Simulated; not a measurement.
# What PBE and CCSD(T) cost for Mg2Al3

Mg2Al3 has 5 atoms, and is taken here with a charge of +1 and with spin multiplicity 1. A run at the CCSD(T)/def2-TZVPP level (190 basis functions) finished in 49 s, on 4 threads of an Arm Neoverse V2, building on an earlier run. Every run below took under a minute.

Neighbour distances: Al–Al 2.60 to 2.69 Å, Mg–Al 2.86 to 3.21 Å, Mg–Mg 2.99 Å. Single points, computed with an electronic-structure code. Settings: no search from other starts. Hardware for each run: 4 threads of an Arm Neoverse V2.

| Method | Basis | Energy (hartree) | Correlation energy (hartree) | HOMO–LUMO gap (eV) | Wall time | Notes |
| --- | --- | --- | --- | --- | --- | --- |
| PBE-D4 | def2-TZVP (175 functions) | −1126.57953 | – | 0.31 | 2.2 s | started from an earlier run; also forces |
| r²SCAN-D4 | def2-TZVP (175 functions) | −1127.06353 | – | 0.43 | 4.3 s | started from an earlier run |
| HF | STO-3G (45 functions) | −1110.88931 | – | 7.31 | 0.15 s |  |
| LC-ωPBE | def2-TZVP (175 functions) | −1126.73177 | – | 5.15 | 3.7 s | started from an earlier run |
| PBE0-D4 | def2-TZVP (175 functions) | −1126.66523 | – | 1.55 | 2.8 s | started from an earlier run |
| ωB97X-V | def2-TZVP (175 functions) | −1126.97237 | – | 4.92 | 12 s | started from an earlier run |
| PBE-QIDH | def2-TZVP (175 functions) | −1126.30484 | – | – | 4.6 s | 17 frozen orbitals; started from an earlier run |
| MP2 | def2-TZVP (175 functions) | −1125.30450 | −0.59506 | – | 2.3 s | 17 frozen orbitals; started from an earlier run |
| CCSD(T) | def2-TZVPP (190 functions) | −1125.37104 | −0.66147 | – | 49 s | 17 frozen orbitals; started from an earlier run |

No ratio to PBE-D4/def2-TZVP is drawn for the higher levels, since the runs differ in settings.

The CCSD(T)/def2-TZVPP run was launched with `dft run in.yaml --threads 4 --pin off --events-out ev --progress --plain --max-ram 4787MiB`.

Each time is the wall time of a single run on a shared host, where other jobs can slow it. The program was a development build of December 2026, and later builds may differ in speed. Results belong to these settings; their convergence is not shown here.
